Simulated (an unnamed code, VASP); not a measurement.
# Timings for RbLaP2: PBE and HSE06

The system is a crystal of composition RbLaP2. A run at the HSE06 level (4 atoms, 3×3×3 k mesh) needed 8.7 min in VASP, with 1 MPI rank on an Intel Xeon Platinum 8488C (Sapphire Rapids).

Cell: 4 atoms, space group R-3m, edges of 4.049, 4.049 and 7.465 Å, angles of 105.7°, 90° and 120°, 25.16 Å³ per atom. Single point with forces and stress, computed with VASP 6.6.1. Settings: plane waves to 400 eV with PAW (La, P, Rb_sv); a 3×3×3 k mesh; no spin polarisation. HSE06 took 8.7 min with 1 MPI rank on an Intel Xeon Platinum 8488C (Sapphire Rapids). Result: no gap, pressure 20.9 GPa, largest force 2.035 eV/Å.

The forces show that the atoms are well away from equilibrium. The time of HSE06 includes a first step with PBE, which took 13 s. A busy host probably lengthened the run of HSE06.

The cell is the same as above. Single point with forces, stress, bands on a path, DOS, Bader charges, populations and fields on a grid, computed with the unnamed code. Settings: plane waves to 420 eV with PAW; a 10×10×10 k mesh; no spin polarisation; started from an earlier run; PBE. Result: no gap, pressure 21.2 GPa, largest force 2.367 eV/Å.

The forces show that the atoms are well away from equilibrium.

Each step of the HSE06 run was launched with `mpirun -np 1 vasp_std > vasp.out`.

Times are wall-clock times, each measured once on a shared host, where other jobs can slow it. The unnamed code was a development build of December 2026. The 3×3×3 mesh is coarse, and a denser one would cost more. Results belong to these settings; their convergence is not shown here.
